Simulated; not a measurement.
Mg7O7 at 8 levels of theory: results, times and hardware

Mg7O7 has 14 atoms, and is taken here as neutral and with spin multiplicity 1. A run at the MP2/def2-SVP level (224 basis functions) took 7.0 s, on 4 threads of an Arm Neoverse V2, building on an earlier run. Every run below took under a minute.

Neighbour distances: Mg–Mg 3.41 to 3.46 Å, Mg–O 1.81 to 1.82 Å. Single points, computed with an electronic-structure code. Settings: no search from other starts. Hardware for each run: 4 threads of an Arm Neoverse V2.

Method      Basis                      Energy (hartree)  Correlation energy (hartree)  HOMO–LUMO gap (eV)  Wall time  Notes
PBE-D4      def2-TZVP (441 functions)  −1926.54296       –                             3.08                11 s       started from an earlier run
B97M-V      def2-TZVP (441 functions)  −1927.45202       –                             3.26                37 s       started from an earlier run
r²SCAN-D4   def2-TZVP (441 functions)  −1927.52355       –                             3.69                21 s       started from an earlier run
HF          6-31G (154 functions)      −1921.61190       –                             10.54               1.8 s
B3LYP-D4    6-31G (154 functions)      −1927.59883       –                             4.15                5.5 s
PBE0-D4     def2-TZVP (441 functions)  −1926.62870       –                             5.17                47 s       started from an earlier run; also forces
r²SCAN0-D4  def2-TZVP (441 functions)  −1927.37677       –                             5.57                40 s       started from an earlier run
MP2         def2-SVP (224 functions)   −1922.54136       −1.59502                      –                   7.0 s      14 frozen orbitals; started from an earlier run

On like hardware and at like settings, B3LYP-D4/6-31G took about 3.1 times as long as HF/6-31G. No ratio to HF/6-31G is drawn for PBE0-D4/def2-TZVP, r²SCAN0-D4/def2-TZVP or MP2/def2-SVP, since the runs differ in settings.

The MP2/def2-SVP run was launched with:
    dft run in.yaml --threads 4 --pin off --events-out ev --progress --plain --max-ram 6963MiB

Each time is the wall time of a single run on a host shared with other jobs, which makes it rough. The program was a development build of December 2026, and later builds may differ in speed. Results belong to these settings; their convergence is not shown here.
